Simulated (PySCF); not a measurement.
C4H2F4O at 2 levels of theory: results, times and hardware

C4H2F4O (SMILES FC(F)(F)OC1(F)C=C1) has 11 atoms, and is taken here as neutral and with spin multiplicity 1. A TDDFT calculation at the PBE0/def2-SVPD level (211 basis functions) took 29 s in PySCF, on 1 thread of an Arm Neoverse V2. Every run below took under a minute.

Neighbour distances: C–F 1.32 to 1.37 Å, C–O 1.33 to 1.41 Å, C–C 1.31 to 1.47 Å, C–H 1.06 Å. TDDFT calculations with polarisability, run with PySCF 2.14.0 (with in-house routines). Settings: def2-SVPD (211 functions); density fitting. Each one ran with 1 thread of an Arm Neoverse V2.

Method  Lowest singlet excitation (eV)  HOMO–LUMO gap (eV)  Wall time  Notes
revPBE  5.60                            5.44                31 s       3 singlets and 2 triplets
PBE0    6.17                            8.02                29 s       6 singlets and 2 triplets

No cost ratio is given, since the runs differ in settings.

Times are wall-clock times, each measured once on a host shared with other jobs, which makes it rough. Results belong to these settings; their convergence is not shown here.
